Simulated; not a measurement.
# How long does CCSDTQ take for CrO?

CrO has 2 atoms, and is taken here as neutral and with spin multiplicity 1. A run at the CCSDTQ/def2-SVP level (45 basis functions) needed 42 s, on one NVIDIA H100 GPU and 2 threads of an AMD EPYC 7R13 (Zen 3).

Neighbour distances: Cr–O 1.54 Å. Single points, computed with an electronic-structure code.

| Method | Basis | Energy (hartree) | Correlation energy (hartree) | Dipole (D) | Wall time | Hardware | Notes |
| --- | --- | --- | --- | --- | --- | --- | --- |
| PBE | def2-TZVPP (95 functions) | −1119.35650 | – | – | 48 s | 1 thread, AMD EPYC 7R13 (Zen 3) | unrestricted |
| r²SCAN | def2-TZVPP (95 functions) | −1119.59055 | – | 2.63 | 85 s | 1 thread, AMD EPYC 7R13 (Zen 3) | unrestricted; also forces |
| HF | def2-TZVPP (95 functions) | −1118.06217 | – | – | 57 s | 1 thread, AMD EPYC 7R13 (Zen 3) | unrestricted |
| B3LYP | def2-TZVPP (95 functions) | −1119.66087 | – | – | 54 s | 1 thread, AMD EPYC 7R13 (Zen 3) | unrestricted |
| CAM-B3LYP | def2-TZVPP (95 functions) | −1119.65523 | – | – | 77 s | 1 thread, AMD EPYC 7R13 (Zen 3) | unrestricted |
| PBE0 | def2-TZVPP (95 functions) | −1119.33452 | – | 3.33 | 72 s | 1 thread, AMD EPYC 7R13 (Zen 3) | unrestricted; also forces |
| B2PLYP | def2-TZVPP (95 functions) | −1119.32634 | – | – | 48 s | 1 thread, AMD EPYC 7R13 (Zen 3) | 10 frozen orbitals; unrestricted |
| RPA@PBE | def2-TZVPP (95 functions) | −1118.69010 | −0.73576 | – | 57 s | 1 thread, AMD EPYC 7R13 (Zen 3) | 10 frozen orbitals; unrestricted |
| CCSD(T) | def2-TZVPP (95 functions) | −1118.48497 | −0.50852 | – | 1.9 min | 1 thread, AMD EPYC 7R13 (Zen 3) | 10 frozen orbitals; also forces |
| CCSDT(Q) | def2-TZVPP (95 functions) | −1118.49341 | −0.51696 | – | 58 s | 1 × NVIDIA H100 + 2 threads, AMD EPYC 7R13 (Zen 3) | 10 frozen orbitals |
| CCSDTQ | def2-SVP (45 functions) | −1118.14481 | −0.41992 | – | 42 s | 1 × NVIDIA H100 + 2 threads, AMD EPYC 7R13 (Zen 3) | 10 frozen orbitals |

No ratio to PBE/def2-TZVPP is drawn for the higher levels, because of different hardware or settings or searches for a lower state. ⟨S²⟩ of the unrestricted determinant reaches 2.61, against 0.00 for a pure spin state. CCSDT(Q)/def2-TZVPP lies 8.44 millihartree below CCSD(T)/def2-TZVPP. The T1 diagnostic reaches 0.087, so coupled cluster is less dependable here than usual.

The CCSDTQ/def2-SVP run was launched with `dft run in.yaml --threads 2 --pin off --events-out ev --progress --plain --max-ram 24576MiB --backend cuda --devices 0, --max-vram 18GiB`.

Times are wall-clock times, each measured once on a shared host, where other jobs can slow it. Other jobs may have used the GPU too. The times of the program are those of a development build of December 2026. Unless noted, its times include a search for a lower state from other starts. Results belong to these settings; their convergence is not shown here.
